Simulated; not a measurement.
# How long does PBE0 take for Si3H8O10?

Si3H8O10 has 21 atoms, and is taken here with a charge of −1 and with spin multiplicity 2. A run at the PBE0-D4/def2-SVP level (234 basis functions) needed 36 s, on 4 threads of an Arm Neoverse V1.

Neighbour distances: Si–O 1.66 to 1.70 Å, O–O 1.21 Å, Si–H 1.49 to 1.51 Å, O–H 0.97 to 1.00 Å. No bond of normal length joins Si2H4O4, SiH4O2, O2 and O2, which come within 1.69 Å. Single points, computed with an electronic-structure code. Settings: def2-SVP (234 functions); unrestricted; no search from other starts. Each one ran with 4 threads of an Arm Neoverse V1.
- PBE-D4 (started from an earlier run): 14 s; energy −1623.49888 hartree
- B97M-V (started from an earlier run): 50 s; energy −1624.16691 hartree
- PBE0-D4: 36 s; energy −1623.49958 hartree

No ratio to PBE-D4 is drawn for B97M-V or PBE0-D4, because of different settings or a start from an earlier run. The highest filled level lies above zero in at least one run, where the extra charge is then held only by the finite basis. ⟨S²⟩ of the unrestricted determinant reaches 1.69, against 0.75 for a pure spin state.

The PBE0-D4 run was launched with `dft run in.yaml --threads 4 --pin off --events-out ev --progress --plain --max-ram 6963MiB`.

Each time is the wall time of a single run on a shared host, where other jobs can slow it. The program was a development build of December 2026, and later builds may differ in speed. Results belong to these settings; their convergence is not shown here.
